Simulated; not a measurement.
# What PBE and CCSD(T) cost for C2H6OSeSi

C2H6OSeSi (SMILES O=CC([SiH3])[SeH]) has 11 atoms, and is taken here as neutral and with spin multiplicity 1. A run at the CCSD(T)/def2-TZVPP level (267 basis functions) took 5.5 min, on 4 threads of an Arm Neoverse V1. Every run below took under ten minutes.

Neighbour distances include: C–Se 1.96 Å, Si–C 1.90 Å, C–O 1.20 Å, C–C 1.49 Å. Single points, run with an electronic-structure code. Each one ran with 4 threads of an Arm Neoverse V1.

| Method | Basis | Energy (hartree) | Correlation energy (hartree) | HOMO–LUMO gap (eV) | Dipole (D) | Wall time | Notes |
| --- | --- | --- | --- | --- | --- | --- | --- |
| PBE-D4 | def2-TZVPP (267 functions) | −2845.45652 | – | 3.29 | 2.22 | 3.4 s | also forces |
| r²SCAN-D4 | def2-TZVPP (267 functions) | −2846.02285 | – | 3.74 | 2.34 | 7.0 s | also forces |
| B3LYP-D4 | def2-TZVPP (267 functions) | −2846.22063 | – | 5.03 | 2.39 | 7.0 s | also forces |
| PBE0-D4 | def2-TZVPP (267 functions) | −2845.56722 | – | 5.51 | – | 4.4 s |  |
| ωB97X-V | def2-TZVPP (267 functions) | −2845.82887 | – | 10.11 | – | 11 s |  |
| B2PLYP | def2-TZVPP (267 functions) | −2845.52145 | – | – | – | 8.5 s | 17 frozen orbitals |
| MP2 | def2-QZVPP (510 functions) | −2844.29773 | −1.31534 | – | – | 34 s | 17 frozen orbitals |
| CCSD(T) | def2-TZVPP (267 functions) | −2843.96206 | −1.04291 | – | – | 5.5 min | 17 frozen orbitals |

With matching settings and hardware, r²SCAN-D4/def2-TZVPP took about 2.1 times as long as PBE-D4/def2-TZVPP, and B3LYP-D4/def2-TZVPP about 2.1 times. No ratio to PBE-D4/def2-TZVPP is drawn for the other higher levels, since the runs differ in settings.

The CCSD(T)/def2-TZVPP run was launched with `dft run in.yaml --threads 4 --pin off --events-out ev --progress --plain --max-ram 10444MiB`.

Each time is the wall time of a single run on a shared host, where other jobs can slow it. The times of the program are those of a development build of December 2026. Unless noted, its times include a search for a lower state from other starts. The results hold for the settings shown, and need not be converged.
